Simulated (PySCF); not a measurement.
# The cost of calculations on C5H6FN

C5H6FN (SMILES C=NC1CC1=CF) has 13 atoms, and is taken here as neutral and with spin multiplicity 1. An NMR calculation at the PBE0/pcSseg-1 level (149 basis functions) took 20 s in PySCF, on 1 thread of an Arm Neoverse V1. Every run below took under a minute.

Neighbour distances: C–F 1.35 Å, C–N 1.25 to 1.40 Å, C–C 1.30 to 1.52 Å, C–H 1.08 to 1.10 Å. NMR calculations with field gradients, computed with PySCF 2.14.0 (with in-house routines). Settings: pcSseg-1 (149 functions); density fitting. Each run used 1 thread of an Arm Neoverse V1.

| Method | Mean C shielding (ppm) | Mean H shielding (ppm) | HOMO–LUMO gap (eV) | Wall time | Notes |
| --- | --- | --- | --- | --- | --- |
| OPBE | 93.1 | 26.57 | 4.47 | 23 s | also a triplet excitation |
| PBE0 | 89.2 | 26.71 | 6.89 | 20 s | also fields on a grid |

No ratio is drawn from the two times, since the runs differ in settings.

Each time is the wall time of a single run on a shared host, where other jobs can slow it. The results hold for the settings shown, and need not be converged.
